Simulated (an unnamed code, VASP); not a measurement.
# Rb2SnF4 at 2 levels of theory: results, times and hardware

The system is a crystal of composition Rb2SnF4. A relaxation of cell and atoms at the r²SCAN+rVV10 level (7 atoms, 6×6×6 k mesh) needed 3.3 min in the unnamed code, on 4 threads of an Intel Xeon at 2.5 GHz (Skylake/Cascade Lake).

Starting cell: 7 atoms, space group I-42m, edges of 5.940 Å, angles of 109.1°, 109.1° and 110.2°, 23.05 Å³ per atom. Relaxation of cell and atoms, run with the unnamed code. Settings: plane waves to 500 eV with PAW; a 6×6×6 k mesh; no spin polarisation. r²SCAN+rVV10 took 3.3 min on 4 threads of an Intel Xeon at 2.5 GHz (Skylake/Cascade Lake). Result: relaxed volume 21.02 Å³/atom, gap 3.26 eV.

The cell is the same as at the start above. Single point with forces, stress and fields on a grid, computed with VASP 6.6.1. Settings: plane waves to 600 eV with PAW (F, Rb_sv, Sn_d); a 6×6×6 k mesh; no spin polarisation. PBEsol result: gap 3.08 eV, pressure 0.0 GPa, largest force 0.033 eV/Å.

The r²SCAN+rVV10 run was launched with `dft run input.yaml --threads 4 --pin off --max-ram 4608MiB --backend cpu --events-out ev --progress --plain --runs-dir out`.

Times are wall-clock times, each measured once on a host shared with other jobs, which makes it rough. The unnamed code was a development build of December 2026, and later builds may differ in speed. Gaps are read on the k mesh, which can miss the band edges. The results hold for the settings shown, and need not be converged.
